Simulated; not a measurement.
# How long does r²SCAN take for GeSiPH7?

GeSiPH7 (SMILES [SiH3][GeH-][PH3+]) has 10 atoms, and is taken here as neutral and with spin multiplicity 1. A run at the r²SCAN-D4/def2-SVP level (103 basis functions) needed 1.1 s, on 2 threads of an Intel Xeon 6975P-C (Granite Rapids).

Neighbour distances include: Ge–P 2.34 Å, Ge–Si 2.42 Å, Ge–H 1.61 Å, P–H 1.39 to 1.40 Å. Single points, run with an electronic-structure code. Hardware for each run: 2 threads of an Intel Xeon 6975P-C (Granite Rapids).
- r²SCAN-D4 (def2-SVP, 103 functions; no search from other starts): 1.1 s; energy −2711.49573 hartree, HOMO–LUMO gap 4.21 eV
- HF (STO-3G, 43 functions): 0.18 s; energy −2678.27924 hartree

No cost ratio is given, since the runs differ in settings.

The r²SCAN-D4/def2-SVP run was launched with `dft run input.yaml --threads 2 --pin off --max-ram 4350MiB --events-out events.jsonl --progress --plain --runs-dir runs`.

Each time is the wall time of a single run on a host shared with other jobs, which makes it rough. The program was a development build of December 2026, and later builds may differ in speed. Unless noted, its times include a search for a lower state from other starts. Results belong to these settings; their convergence is not shown here.
